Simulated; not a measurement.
# What PBE and r²SCAN cost for HfRh

The system is a crystal of composition HfRh. A relaxation of cell and atoms at the r²SCAN level (6 atoms, 6×6×8 k mesh) took 85 s, on 1 thread of an Intel Xeon 6975P-C (Granite Rapids). Every run below took under five minutes.

Starting cell: 6 atoms, space group P6/mmm, edges of 5.564, 5.564 and 4.347 Å, angles of 90°, 90° and 120°, 19.42 Å³ per atom. Relaxation of cell and atoms, computed with an electronic-structure code. Further output: fields on a grid. Settings: plane waves to 500 eV with PAW; a 6×6×8 k mesh; no spin polarisation. r²SCAN took 85 s on 1 thread of an Intel Xeon 6975P-C (Granite Rapids). Result: relaxed volume 19.36 Å³/atom, no gap.

Starting cell: 2 atoms, space group P6/mmm, edges of 2.939, 2.939 and 5.008 Å, angles of 90°, 90° and 120°, 18.73 Å³ per atom. Relaxation of cell and atoms, computed with an electronic-structure code. Settings: plane waves to 420 eV with PAW; a 24×24×12 k mesh; no spin polarisation. PBE took 1.8 min on 1 thread of an Arm Neoverse V1. Result: relaxed volume 18.73 Å³/atom, no gap.

The r²SCAN run was launched with `dft run input.yaml --threads 1 --pin off --max-ram 2560MiB --backend cpu --events-out ev --progress --plain --runs-dir out`.

Each time is the wall time of a single run on a host shared with other jobs, which makes it rough. The times of the program are those of a development build of December 2026. Results belong to these settings; their convergence is not shown here.
